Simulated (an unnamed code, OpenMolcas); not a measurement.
What PBE and CCSD(T) cost for CH4OZn

CH4OZn has 7 atoms, and is taken here with a charge of +1 and with spin multiplicity 2. A run at the CCSD(T)/cc-pVDZ level (91 basis functions) finished in 4.5 min in the unnamed code, on 1 thread of an Arm Neoverse V2.

Neighbour distances: Zn–O 1.78 Å, Zn–C 1.92 Å, O–H 0.96 Å, C–H 1.09 Å. Single points, run with the unnamed code. Settings: cc-pVDZ (91 functions); unrestricted. Each run used 1 thread of an Arm Neoverse V2.

Method   Energy (hartree)  Correlation energy (hartree)  Wall time  Notes
PBE      −1894.41842       –                             32 s
SVWN5    −1891.00431       –                             17 s
r²SCAN   −1894.74659       –                             85 s
HF       −1892.59164       –                             19 s
B3LYP    −1894.86986       –                             45 s
PBE0     −1894.43612       –                             56 s
ωB97X    −1894.81792       –                             4.2 min
MP2      −1893.52085       −0.92921                      20 s       7 frozen orbitals
CCSD(T)  −1893.49478       −0.90314                      4.5 min    7 frozen orbitals

No ratio to PBE is drawn for the higher levels, because of different settings or searches for a lower state. MP2 gives 103 % of the correlation energy of CCSD(T).

The geometry is the same as above. Single points, run with OpenMolcas 26.06. Settings: cc-pVDZ (91 functions); unrestricted. Hardware for each run: 1 thread of an Intel Xeon Platinum 8259CL (Cascade Lake).

Method  Energy (hartree)
PBE     −1894.41841
r²SCAN  −1894.74659
HF      −1892.56897
PBE0    −1894.43611

The CCSD(T) run was launched with:
    dft run job.yaml --threads 1 --pin off --max-ram 3480MiB --events-out events.jsonl --progress --plain --runs-dir runs

Times are wall-clock times, each measured once on a shared host, where other jobs can slow it. The unnamed code was a development build of December 2026, and later builds may differ in speed. Unless noted, its times include a search for a lower state from other starts. Results belong to these settings; their convergence is not shown here.
